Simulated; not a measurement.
# Timings for C2H6BeS: PBE, CCSD(T) and more

C2H6BeS has 10 atoms, and is taken here with a charge of +1 and with spin multiplicity 2. A run at the CCSD(T)/def2-TZVPP level (207 basis functions) needed 2.5 min, on 4 threads of an Intel Xeon 6975P-C (Granite Rapids), building on an earlier run. Every run below took under five minutes.

Neighbour distances: C–S 1.83 Å, Be–S 1.91 Å, Be–C 1.67 Å, C–H 1.10 to 1.11 Å. Single points, run with an electronic-structure code. Settings: unrestricted; no search from other starts; started from an earlier run. Each one ran with 4 threads of an Intel Xeon 6975P-C (Granite Rapids).

| Method | Basis | Energy (hartree) | Correlation energy (hartree) | Wall time | Notes |
| --- | --- | --- | --- | --- | --- |
| PBE-D4 | def2-TZVP (154 functions) | −492.18935 | – | 1.5 s |  |
| r²SCAN-D4 | def2-TZVP (154 functions) | −492.41645 | – | 4.5 s |  |
| PBE0-D4 | def2-TZVP (154 functions) | −492.24153 | – | 1.6 s |  |
| CCSD(T) | def2-TZVPP (207 functions) | −491.82181 | −0.63710 | 2.5 min | 7 frozen orbitals |

No ratio to PBE-D4/def2-TZVP is drawn for r²SCAN-D4/def2-TZVP, PBE0-D4/def2-TZVP or CCSD(T)/def2-TZVPP, because of different settings or a start from an earlier run.

The CCSD(T)/def2-TZVPP run was launched with `dft run in.yaml --threads 4 --pin off --events-out ev --progress --plain --max-ram 3916MiB`.

Times are wall-clock times, each measured once on a host shared with other jobs, which makes it rough. The times of the program are those of a development build of December 2026. Results belong to these settings; their convergence is not shown here.
